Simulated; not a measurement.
# How long does r²SCAN take for Ga2GeH3?

Ga2GeH3 has 6 atoms, and is taken here with a charge of +1 and with spin multiplicity 1. A run at the r²SCAN-D4/def2-SVP level (111 basis functions) needed 2.4 s, on 2 threads of an Arm Neoverse V2. Every run below took under ten seconds.

Neighbour distances: Ga–Ge 2.73 Å, Ge–H 1.65 to 1.76 Å. No bond of normal length joins GaGeH3 and Ga, which come within 2.45 Å. Single points, computed with an electronic-structure code. Each run used 2 threads of an Arm Neoverse V2.

| Method | Basis | Energy (hartree) | HOMO–LUMO gap (eV) | Wall time | Notes |
| --- | --- | --- | --- | --- | --- |
| r²SCAN-D4 | def2-SVP (111 functions) | −5927.46092 | 3.23 | 2.4 s | no search from other starts |
| HF | STO-3G (57 functions) | −5854.84817 | – | 5.1 s |  |

No ratio is drawn from the two times, since the runs differ in settings.

The r²SCAN-D4/def2-SVP run was launched with `dft run input.yaml --threads 2 --pin off --max-ram 4350MiB --events-out events.jsonl --progress --plain --runs-dir runs`.

Times are wall-clock times, each measured once on a shared host, where other jobs can slow it. The times of the program are those of a development build of December 2026. Unless noted, its times include a search for a lower state from other starts. Results belong to these settings; their convergence is not shown here.
